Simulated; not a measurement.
# The cost of calculations on C2H9AlSSi

C2H9AlSSi has 14 atoms, and is taken here as neutral and with spin multiplicity 1. A run at the CCSD(T)/def2-SVP level (127 basis functions) needed 12 s, on 2 threads of an Intel Xeon Platinum 8488C (Sapphire Rapids).

Neighbour distances include: Al–S 2.58 Å, C–S 1.89 Å, Si–C 1.88 Å, Al–C 1.96 Å. Single points, computed with an electronic-structure code. Each run used 2 threads of an Intel Xeon Platinum 8488C (Sapphire Rapids).

| Method | Basis | Energy (hartree) | Correlation energy (hartree) | Wall time | Notes |
| --- | --- | --- | --- | --- | --- |
| MP2 | def2-TZVPP (314 functions) | −1010.16473 | −0.74553 | 11 s | 17 frozen orbitals |
| CCSD(T) | def2-SVP (127 functions) | −1009.69252 | −0.68677 | 12 s | 17 frozen orbitals |

No ratio is drawn from the two times, since the runs differ in settings.

Another geometry was used too. Neighbour distances include: Al–S 2.46 Å, C–S 1.88 Å, Si–C 1.91 Å, Al–C 1.99 to 2.00 Å. Single point, run with an electronic-structure code. Settings: def2-SVP (127 functions); no search from other starts. r²SCAN-D4 took 2.8 s on 2 threads of an Intel Xeon Platinum 8488C (Sapphire Rapids). Result: energy −1011.25562 hartree, HOMO–LUMO gap 5.61 eV.

The CCSD(T)/def2-SVP run was launched with `dft run input.yaml --threads 2 --pin off --max-ram 5220MiB --events-out events.jsonl --progress --plain --runs-dir runs`.

Each time is the wall time of a single run on a host shared with other jobs, which makes it rough. The times of the program are those of a development build of December 2026. Unless noted, its times include a search for a lower state from other starts. The results hold for the settings shown, and need not be converged.
